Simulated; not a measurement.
Na3GdBr6 at 2 levels of theory: results, times and hardware

The system is a crystal of composition Na3GdBr6. A relaxation of cell and atoms at the r²SCAN level (10 atoms, 6×6×6 k mesh) needed 7.2 min, on 8 threads of an Arm Neoverse V1.

Starting cell: 10 atoms, space group R3, edges of 7.909 Å, angles of 55.5°, 31.29 Å³ per atom. Relaxations of cell and atoms, run with an electronic-structure code. Further output: populations. Settings: a 6×6×6 k mesh; spin-polarised. Hardware for each run: 8 threads of an Arm Neoverse V1.

Method  Basis        Relaxed volume (Å³/atom)  Gap (eV)  Net moment (μB)  Wall time
PBE     PAW, 420 eV  32.50                     2.19      7.00             3.6 min
r²SCAN  PAW, 500 eV  31.17                     3.48      7.00             7.2 min

No ratio is drawn from the two times, since the runs differ in settings.

The r²SCAN run was launched with:
    dft run input.yaml --threads 8 --pin off --max-ram 14336MiB --backend cpu --events-out ev --progress --plain --runs-dir out

Each time is the wall time of a single run on a shared host, where other jobs can slow it. The program was a development build of December 2026, and later builds may differ in speed. Gaps are read on the k mesh, which can miss the band edges. Some runs may not have reached the lowest state. Results belong to these settings; their convergence is not shown here.
